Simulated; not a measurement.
# C2H6ClNSi: results and run times by method

C2H6ClNSi (SMILES CC(Cl)=N[SiH3]) has 11 atoms, and is taken here as neutral and with spin multiplicity 1. A run at the CCSD(T)/def2-TZVPP level (261 basis functions) took 2.6 min, on 4 threads of an Arm Neoverse V2.

Neighbour distances include: C–Cl 1.78 Å, Si–N 1.73 Å, C–N 1.24 Å, C–C 1.49 Å. Single points, run with an electronic-structure code. Hardware for each run: 4 threads of an Arm Neoverse V2.

| Method | Basis | Energy (hartree) | Correlation energy (hartree) | HOMO–LUMO gap (eV) | Dipole (D) | Wall time | Notes |
| --- | --- | --- | --- | --- | --- | --- | --- |
| LDA | def2-TZVPP (261 functions) | −880.50476 | – | 4.26 | – | 1.4 s |  |
| BLYP-D4 | def2-TZVPP (261 functions) | −884.30665 | – | 4.37 | – | 2.3 s |  |
| B97M-V | def2-TZVPP (261 functions) | −884.14872 | – | 5.06 | – | 10 s |  |
| r²SCAN-D4 | def2-TZVPP (261 functions) | −884.21465 | – | 4.83 | 2.47 | 5.5 s | also forces |
| HSE06-D4 | def2-TZVPP (261 functions) | −883.89673 | – | 5.94 | – | 3.6 s |  |
| PBE0-D4 | def2-TZVPP (261 functions) | −883.91912 | – | 6.73 | – | 3.2 s |  |
| r²SCANh-D4 | def2-TZVPP (261 functions) | −884.20431 | – | 5.71 | – | 6.0 s |  |
| B2PLYP | def2-TZVPP (261 functions) | −883.98099 | – | – | – | 6.0 s | 13 frozen orbitals |
| MP2 | def2-QZVPP (491 functions) | −883.13211 | −0.91114 | – | – | 23 s | 13 frozen orbitals |
| RPA@PBE | def2-TZVPP (261 functions) | −883.55020 | −1.42164 | – | – | 5.5 s | 13 frozen orbitals |
| CCSD(T) | def2-TZVPP (261 functions) | −883.13042 | −0.93758 | – | – | 2.6 min | 13 frozen orbitals |

With matching settings and hardware, B2PLYP/def2-TZVPP took about 4.5 times as long as LDA/def2-TZVPP, RPA@PBE/def2-TZVPP about 4.1 times and CCSD(T)/def2-TZVPP about 120 times. No ratio to LDA/def2-TZVPP is drawn for r²SCAN-D4/def2-TZVPP or MP2/def2-QZVPP, since the runs differ in settings.

The CCSD(T)/def2-TZVPP run was launched with `dft run in.yaml --threads 4 --pin off --events-out ev --progress --plain --max-ram 10444MiB`.

Each time is the wall time of a single run on a shared host, where other jobs can slow it. The times of the program are those of a development build of December 2026. Unless noted, its times include a search for a lower state from other starts. The results hold for the settings shown, and need not be converged.
